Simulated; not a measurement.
# What LDA and CCSD(T) cost for C2H7BClNSi

C2H7BClNSi (SMILES BN(C=C)[SiH2]Cl) has 13 atoms, and is taken here as neutral and with spin multiplicity 1. A run at the CCSD(T)/def2-TZVPP level (306 basis functions) needed 7.6 min, on 4 threads of an Intel Xeon Platinum 8488C (Sapphire Rapids). Every run below took under ten minutes.

Neighbour distances include: Si–Cl 2.05 Å, Si–N 1.75 Å, C–N 1.41 Å, B–N 1.41 Å. Single points, run with an electronic-structure code. Each one ran with 4 threads of an Intel Xeon Platinum 8488C (Sapphire Rapids).

| Method | Basis | Energy (hartree) | Correlation energy (hartree) | HOMO–LUMO gap (eV) | Dipole (D) | Wall time | Notes |
| --- | --- | --- | --- | --- | --- | --- | --- |
| LDA | def2-TZVPP (306 functions) | −905.74091 | – | 4.35 | – | 1.6 s |  |
| revPBE-D4 | def2-TZVPP (306 functions) | −909.71269 | – | 4.43 | – | 2.3 s |  |
| B97M-V | def2-TZVPP (306 functions) | −909.68890 | – | 4.84 | – | 8.0 s |  |
| r²SCAN-D4 | def2-TZVPP (306 functions) | −909.72506 | – | 4.87 | 1.11 | 4.5 s | also forces |
| HSE06-D4 | def2-TZVPP (306 functions) | −909.38832 | – | 5.63 | – | 3.8 s |  |
| LC-ωPBE | def2-TZVPP (306 functions) | −909.54532 | – | 11.26 | – | 2.8 s |  |
| PBE0-D4 | def2-TZVPP (306 functions) | −909.41291 | – | 6.40 | – | 3.6 s |  |
| B2PLYP | def2-TZVPP (306 functions) | −909.48513 | – | – | – | 7.0 s | 14 frozen orbitals |
| MP2 | def2-QZVPP (578 functions) | −908.58882 | −1.01278 | – | – | 27 s | 14 frozen orbitals |
| RPA@PBE | def2-TZVPP (306 functions) | −909.06966 | −1.59231 | – | – | 6.0 s | 14 frozen orbitals |
| CCSD(T) | def2-TZVPP (306 functions) | −908.59303 | −1.04641 | – | – | 7.6 min | 14 frozen orbitals |

At the same numerical settings on the same kind of machine, B2PLYP/def2-TZVPP took about 4.2 times as long as LDA/def2-TZVPP, RPA@PBE/def2-TZVPP about 3.6 times and CCSD(T)/def2-TZVPP about 280 times. No ratio to LDA/def2-TZVPP is drawn for r²SCAN-D4/def2-TZVPP or MP2/def2-QZVPP, since the runs differ in settings.

The CCSD(T)/def2-TZVPP run was launched with `dft run in.yaml --threads 4 --pin off --events-out ev --progress --plain --max-ram 11315MiB`.

Each time is the wall time of a single run on a shared host, where other jobs can slow it. The program was a development build of December 2026, and later builds may differ in speed. Unless noted, its times include a search for a lower state from other starts. The results hold for the settings shown, and need not be converged.
